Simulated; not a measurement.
# How long does r²SCAN take for Ga9?

Ga9 has 9 atoms, and is taken here as neutral and with spin multiplicity 2. A run at the r²SCAN-D4/def2-SVP level (288 basis functions) took 2.5 min, on 4 threads of an Arm Neoverse V2, building on an earlier run. Every run below took under five minutes.

Neighbour distances: Ga–Ga 2.46 to 3.03 Å. Single points, run with an electronic-structure code. Settings: def2-SVP (288 functions); unrestricted; no search from other starts; started from an earlier run. Hardware for each run: 4 threads of an Arm Neoverse V2.
- PBE-D4 (also forces): 29 s; energy −17319.12505 hartree, dipole 0.20 D
- r²SCAN-D4: 2.5 min; energy −17321.62564 hartree

No ratio is drawn from the two times, since the runs differ in settings.

The r²SCAN-D4 run was launched with `dft run in.yaml --threads 4 --pin off --events-out ev --progress --plain --max-ram 6963MiB`.

Times are wall-clock times, each measured once on a host shared with other jobs, which makes it rough. The program was a development build of December 2026, and later builds may differ in speed. Results belong to these settings; their convergence is not shown here.
